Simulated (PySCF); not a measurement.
# How long does PBE0 take for C4H7NSeSi?

C4H7NSeSi (SMILES C[Se]C=C[SiH2]C#N) has 14 atoms, and is taken here as neutral and with spin multiplicity 1. A run at the PBE0/cc-pVDZ level (150 basis functions) needed 18 s in PySCF, on 1 thread of an Arm Neoverse N1. Every run below took under a minute.

Neighbour distances include: C–Se 1.87 to 1.95 Å, Si–C 1.86 Å, C–N 1.16 Å, C–C 1.35 Å. NMR calculation, computed with PySCF 2.14.0 (with in-house routines). Settings: pcSseg-1 (185 functions); density fitting; continuum solvent, tetrahydrofuran. WP04 took 42 s on 1 thread of an Arm Neoverse N1. Result: mean C shielding 64.8 ppm, mean H shielding 27.99 ppm, HOMO–LUMO gap 4.65 eV.

The geometry is the same as above. Single point, computed with PySCF 2.14.0 (with in-house routines). Settings: cc-pVDZ (150 functions); density fitting; continuum solvent, tetrahydrofuran. PBE0 took 18 s on 1 thread of an Arm Neoverse N1. Result: energy −2901.72356 hartree, HOMO–LUMO gap 5.62 eV, dipole 3.10 D.

Times are wall-clock times, each measured once on a shared host, where other jobs can slow it. Results belong to these settings; their convergence is not shown here.
